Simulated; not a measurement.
# How long does CCSDT(Q) take for Ga2BH?

Ga2BH has 4 atoms, and is taken here as neutral and with spin multiplicity 3, which need not be its ground state. A run at the CCSDT(Q)/cc-pVDZ level (73 basis functions) took 1.7 min, on 1 thread of an Intel Xeon Platinum 8488C (Sapphire Rapids). Every run below took under five minutes.

Neighbour distances: Ga–Ga 2.63 Å, Ga–B 1.94 Å, B–H 1.19 Å. The geometry need not be a minimum. Single points, computed with an electronic-structure code. Each one ran with 1 thread of an Intel Xeon Platinum 8488C (Sapphire Rapids).

| Method | Basis | Energy (hartree) | Correlation energy (hartree) | Dipole (D) | Wall time | Notes |
| --- | --- | --- | --- | --- | --- | --- |
| PBE | cc-pVDZ (73 functions) | −3874.36768 | – | – | 10 s | unrestricted |
| B97M-V | cc-pVDZ (73 functions) | −3874.25191 | – | – | 39 s | unrestricted |
| r²SCAN | cc-pVDZ (73 functions) | −3874.94272 | – | 1.96 | 19 s | unrestricted; also forces |
| HF | cc-pVDZ (73 functions) | −3871.60964 | – | – | 7.5 s | unrestricted |
| B3LYP | cc-pVDZ (73 functions) | −3875.09619 | – | – | 3.7 s | unrestricted |
| CAM-B3LYP | cc-pVDZ (73 functions) | −3875.19468 | – | – | 4.5 s | unrestricted |
| PBE0 | cc-pVDZ (73 functions) | −3874.44609 | – | 2.28 | 4.5 s | unrestricted; also forces |
| B2PLYP | cc-pVDZ (73 functions) | −3874.11982 | – | – | 8.5 s | 29 frozen orbitals; unrestricted |
| MP2 | cc-pVDZ (73 functions) | −3871.75977 | −0.15013 | – | 17 s | 29 frozen orbitals; unrestricted |
| RPA@PBE | cc-pVDZ (73 functions) | −3871.89254 | −0.33334 | – | 14 s | 29 frozen orbitals; unrestricted |
| SC-NEVPT2(4,4) | cc-pVDZ (73 functions) | −3871.75757 | – | – | 22 s | frozen core; restricted open-shell |
| CCSD(T) | cc-pVDZ (73 functions) | −3871.80767 | −0.19802 | – | 65 s | 29 frozen orbitals; unrestricted; also forces |
| CCSDT | 6-31G (69 functions) | −3871.14365 | −0.13740 | – | 7.5 s | 29 frozen orbitals; restricted open-shell; no search from other starts |
| CCSDT(Q) | cc-pVDZ (73 functions) | −3871.81045 | −0.20080 | – | 1.7 min | 29 frozen orbitals; unrestricted |

No ratio to PBE/cc-pVDZ is drawn for the higher levels, because of different settings or searches for a lower state. Some correlated runs don't start from the lowest Hartree–Fock determinant. CCSDT(Q)/cc-pVDZ lies 2.78 millihartree below CCSD(T)/cc-pVDZ.

The CCSDT(Q)/cc-pVDZ run was launched with `dft run in.yaml --threads 1 --pin off --events-out ev --progress --plain --max-ram 2393MiB`.

Each time is the wall time of a single run on a shared host, where other jobs can slow it. The times of the program are those of a development build of December 2026. Unless noted, its times include a search for a lower state from other starts. Results belong to these settings; their convergence is not shown here.
